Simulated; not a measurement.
The cost of calculations on InSi3H4F

InSi3H4F has 9 atoms, and is taken here as neutral and with spin multiplicity 1. A run at the r²SCAN-D4/def2-SVP level (114 basis functions) needed 2.8 s, on 2 threads of an Intel Xeon Platinum 8259CL (Cascade Lake). Every run below took under ten seconds.

Neighbour distances: In–Si 2.94 to 2.97 Å, In–F 2.17 Å, Si–Si 2.33 to 2.35 Å, Si–H 1.48 to 1.56 Å. Single points, computed with an electronic-structure code. Each run used 2 threads of an Intel Xeon Platinum 8259CL (Cascade Lake).

Method     Basis                     Energy (hartree)  HOMO–LUMO gap (eV)  Wall time  Notes
r²SCAN-D4  def2-SVP (114 functions)  −1160.40222       1.33                2.8 s      no search from other starts; core potential
HF         STO-3G (63 functions)     −6639.87683       –                   1.9 s

No cost ratio is given, since the runs differ in settings.

The r²SCAN-D4/def2-SVP run was launched with:
    dft run input.yaml --threads 2 --pin off --max-ram 4350MiB --events-out events.jsonl --progress --plain --runs-dir runs

Times are wall-clock times, each measured once on a host shared with other jobs, which makes it rough. The times of the program are those of a development build of December 2026. Unless noted, its times include a search for a lower state from other starts. The results hold for the settings shown, and need not be converged.
